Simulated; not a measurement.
# How long does CCSD(T) take for Ga2NH4Cl?

Ga2NH4Cl has 8 atoms, and is taken here as neutral and with spin multiplicity 1. A run at the CCSD(T)/def2-SVP level (116 basis functions) took 7.8 s, on 2 threads of an Intel Xeon 6975P-C (Granite Rapids). Every run below took under ten seconds.

Neighbour distances: Ga–Cl 2.40 to 2.58 Å, Ga–N 2.01 to 2.19 Å, Ga–H 1.57 Å, N–H 1.02 Å. Single points, computed with an electronic-structure code. Each one ran with 2 threads of an Intel Xeon 6975P-C (Granite Rapids).

| Method | Basis | Energy (hartree) | Correlation energy (hartree) | HOMO–LUMO gap (eV) | Dipole (D) | Wall time | Notes |
| --- | --- | --- | --- | --- | --- | --- | --- |
| PBE0 | def2-TZVPD (227 functions) | −4366.48425 | – | 5.11 | 3.88 | 6.3 s | also forces |
| MP2 | def2-TZVPP (225 functions) | −4363.77567 | −0.85673 | – | – | 5.1 s | 24 frozen orbitals |
| CCSD(T) | def2-SVP (116 functions) | −4362.97005 | −0.76913 | – | – | 7.8 s | 24 frozen orbitals |

No ratio to PBE0/def2-TZVPD is drawn for MP2/def2-TZVPP or CCSD(T)/def2-SVP, since the runs differ in settings.

Another geometry was used too. Neighbour distances: Ga–Cl 2.24 to 2.48 Å, Ga–N 2.00 to 2.35 Å, Ga–H 1.55 Å, N–H 1.02 Å. Single point, computed with an electronic-structure code. Settings: def2-SVP (116 functions); no search from other starts. r²SCAN-D4 took 1.3 s on 2 threads of an Intel Xeon 6975P-C (Granite Rapids). Result: energy −4366.41229 hartree, HOMO–LUMO gap 3.84 eV.

The CCSD(T)/def2-SVP run was launched with `dft run input.yaml --threads 2 --pin off --max-ram 4350MiB --events-out events.jsonl --progress --plain --runs-dir runs`.

Each time is the wall time of a single run on a host shared with other jobs, which makes it rough. The program was a development build of December 2026, and later builds may differ in speed. Unless noted, its times include a search for a lower state from other starts. The results hold for the settings shown, and need not be converged.
